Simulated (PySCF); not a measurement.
# Timings for LaH4O4: BP86, B3LYP and more

LaH4O4 has 9 atoms, and is taken here with a charge of −1 and with spin multiplicity 1. A run at the B3LYP level (109 basis functions) needed 7.2 s in PySCF, on 2 threads of an Arm Neoverse V1, building on an earlier run.

Neighbour distances: La–O 2.25 Å, O–H 0.97 Å. Single points with forces, computed with PySCF 2.14.0. Settings: La lcecp-1-SVP with ECP46, O def2-SVP, H def2-SVP (109 functions); density fitting; started from an earlier run. Hardware for each run: 2 threads of an Arm Neoverse V1.
- BP86: 6.9 s; energy −334.98198 hartree, HOMO–LUMO gap 4.11 eV
- TPSS: 11 s; energy −334.94009 hartree, HOMO–LUMO gap 4.14 eV
- HF: 3.4 s; energy −332.92076 hartree, HOMO–LUMO gap 11.91 eV
- B3LYP: 7.2 s; energy −334.92387 hartree, HOMO–LUMO gap 5.53 eV

No ratio to BP86 is drawn for TPSS or B3LYP, because of a start from an earlier run.

The B3LYP run was launched with `OMP_NUM_THREADS=2 python run.py`.

Each time is the wall time of a single run on a shared host, where other jobs can slow it. Results belong to these settings; their convergence is not shown here.
